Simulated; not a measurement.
# How long does PBE0 take for Ge2SiH8?

Ge2SiH8 has 11 atoms, and is taken here as neutral and with spin multiplicity 3, which need not be its ground state. A run at the PBE0-D4/def2-TZVP level (181 basis functions) took 9.5 s, on 4 threads of an Arm Neoverse V1.

Neighbour distances: Ge–Ge 2.44 Å, Ge–Si 2.39 Å, Ge–H 1.55 to 1.56 Å, Si–H 1.51 Å. Single points, run with an electronic-structure code. Settings: def2-TZVP (181 functions); unrestricted; no search from other starts. Hardware for each run: 4 threads of an Arm Neoverse V1.

| Method | Energy (hartree) | Wall time | Notes |
| --- | --- | --- | --- |
| PBE-D4 | −4447.31837 | 4.7 s | started from an earlier run |
| r²SCAN-D4 | −4448.05692 | 12 s | started from an earlier run |
| PBE0-D4 | −4447.45528 | 9.5 s |  |

No ratio to PBE-D4 is drawn for r²SCAN-D4 or PBE0-D4, because of different settings or a start from an earlier run.

The PBE0-D4 run was launched with `dft run in.yaml --threads 4 --pin off --events-out ev --progress --plain --max-ram 3916MiB`.

Each time is the wall time of a single run on a shared host, where other jobs can slow it. The times of the program are those of a development build of December 2026. The results hold for the settings shown, and need not be converged.
